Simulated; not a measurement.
# The cost of calculations on GaBSiH5

GaBSiH5 (SMILES [SiH3][BH2]->[Ga]) has 8 atoms, and is taken here as neutral and with spin multiplicity 2. A run at the CCSD(T)/def2-SVP level (89 basis functions) took 13 s, on 2 threads of an Arm Neoverse V2. Every run below took under a minute.

Neighbour distances: Ga–B 2.11 Å, B–Si 2.01 Å, Si–H 1.50 to 1.51 Å, B–H 1.21 to 1.24 Å. Single points, computed with an electronic-structure code. Settings: unrestricted. Each one ran with 2 threads of an Arm Neoverse V2.

| Method | Basis | Energy (hartree) | Correlation energy (hartree) | Dipole (D) | Wall time | Notes |
| --- | --- | --- | --- | --- | --- | --- |
| PBE0 | def2-TZVPD (179 functions) | −2241.75932 | – | 2.46 | 9.9 s | also forces |
| MP2 | def2-TZVPP (191 functions) | −2240.19648 | −0.44753 | – | 5.7 s | 15 frozen orbitals |
| CCSD(T) | def2-SVP (89 functions) | −2239.81424 | −0.44611 | – | 13 s | 15 frozen orbitals |

No ratio to PBE0/def2-TZVPD is drawn for MP2/def2-TZVPP or CCSD(T)/def2-SVP, since the runs differ in settings.

Another geometry was used too. Neighbour distances: Ga–B 2.35 Å, B–Si 1.96 Å, Si–H 1.48 to 1.53 Å, B–H 1.19 to 1.20 Å. Single point, computed with an electronic-structure code. Settings: def2-SVP (89 functions); unrestricted; no search from other starts. r²SCAN-D4 took 3.3 s on 2 threads of an Arm Neoverse V2. Result: energy −2241.73533 hartree.

The CCSD(T)/def2-SVP run was launched with `dft run input.yaml --threads 2 --pin off --max-ram 4350MiB --events-out events.jsonl --progress --plain --runs-dir runs`.

Times are wall-clock times, each measured once on a host shared with other jobs, which makes it rough. The program was a development build of December 2026, and later builds may differ in speed. Unless noted, its times include a search for a lower state from other starts. The results hold for the settings shown, and need not be converged.
